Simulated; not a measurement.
# Timings for C2H5Si: PBE, CCSD(T) and more

C2H5Si has 8 atoms, and is taken here with a charge of +1 and with spin multiplicity 1. A run at the CCSD(T)/def2-TZVPP level (174 basis functions) finished in 26 s, on 2 threads of an Arm Neoverse V1. Every run below took under a minute.

Neighbour distances: Si–C 1.83 to 2.27 Å, C–C 1.43 Å, Si–H 1.47 Å, C–H 1.09 to 1.13 Å. Single points, run with an electronic-structure code. Settings: def2-TZVPP (174 functions). Each one ran with 2 threads of an Arm Neoverse V1.
- PBE-D4: 1.6 s; energy −368.03068 hartree
- r²SCAN-D4: 3.2 s; energy −368.20779 hartree
- B3LYP-D4: 2.3 s; energy −368.31670 hartree
- PBE0-D4: 2.4 s; energy −368.06372 hartree, HOMO–LUMO gap 3.46 eV
- ωB97M-V: 8.0 s; energy −368.21714 hartree
- CCSD(T) (7 frozen orbitals): 26 s; energy −367.65828 hartree, correlation energy −0.48099 hartree

At the same numerical settings on the same kind of machine, r²SCAN-D4 took about 1.9 times as long as PBE-D4, ωB97M-V about 4.9 times and CCSD(T) about 16 times.

The CCSD(T) run was launched with `dft run in.yaml --threads 2 --pin off --events-out ev --progress --plain --max-ram 4352MiB`.

Each time is the wall time of a single run on a host shared with other jobs, which makes it rough. The times of the program are those of a development build of December 2026. Unless noted, its times include a search for a lower state from other starts. The results hold for the settings shown, and need not be converged.
